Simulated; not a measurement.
# C3H9ClOSi at 2 levels of theory: results, times and hardware

C3H9ClOSi (SMILES CCCO[SiH2]Cl) has 15 atoms, and is taken here as neutral and with spin multiplicity 1. A run at the r²SCAN-D4/def2-SVP level (137 basis functions) took 1.8 s, on 4 threads of an Arm Neoverse V1.

Neighbour distances include: Si–Cl 1.99 Å, Si–O 1.61 Å, C–O 1.40 Å, C–C 1.52 Å. Single points, run with an electronic-structure code. Hardware for each run: 4 threads of an Arm Neoverse V1.
- r²SCAN-D4 (def2-SVP, 137 functions; no search from other starts): 1.8 s; energy −944.17843 hartree
- HF (STO-3G, 47 functions): 0.18 s; energy −931.56523 hartree

No cost ratio is given, since the runs differ in settings.

The r²SCAN-D4/def2-SVP run was launched with `dft run input.yaml --threads 4 --pin off --max-ram 7830MiB --events-out events.jsonl --progress --plain --runs-dir runs`.

Times are wall-clock times, each measured once on a shared host, where other jobs can slow it. The program was a development build of December 2026, and later builds may differ in speed. Unless noted, its times include a search for a lower state from other starts. Results belong to these settings; their convergence is not shown here.
